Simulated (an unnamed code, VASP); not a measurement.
The cost of calculations on Zn16S16

The system is a slab of composition Zn16S16. A run at the HSE06 level (32 atoms, 3×4×1 k mesh) took 56 s in the unnamed code, on one NVIDIA GB300 GPU and 8 threads of an Arm Neoverse V2.

Cell: 32 atoms, edges of 6.208, 3.782 and 37.020 Å, angles of 90°. Single point with forces, populations and analysis of states, run with the unnamed code. Settings: plane waves to 420 eV with PAW; a 3×4×1 k mesh; no spin polarisation. HSE06 took 56 s on one NVIDIA GB300 GPU and 8 threads of an Arm Neoverse V2. Result: gap 3.48 eV, largest force 0.170 eV/Å.

Cell: 32 atoms, edges of 6.208, 3.782 and 37.020 Å, angles of 90°. Its atoms' positions may differ from those above. Single point with forces, stress and fields on a grid, run with VASP 6.6.1. Settings: plane waves to 520 eV with PAW (S, Zn); a 4×6×1 k mesh; no spin polarisation; PBEsol. Result: gap 2.18 eV, largest force 0.031 eV/Å.

The HSE06 run was launched with:
    dft run in.yaml --threads 8 --pin off --max-ram 118750MiB --runs-dir r --events-out ev --progress --plain --backend cuda --devices 0,

Each time is the wall time of a single run on a host shared with other jobs, which makes it rough. Other jobs may have used the GPU too. The times of the unnamed code are those of a development build of December 2026. Gaps lie between the cell's highest filled and lowest empty level on the k mesh. Results belong to these settings; their convergence is not shown here.
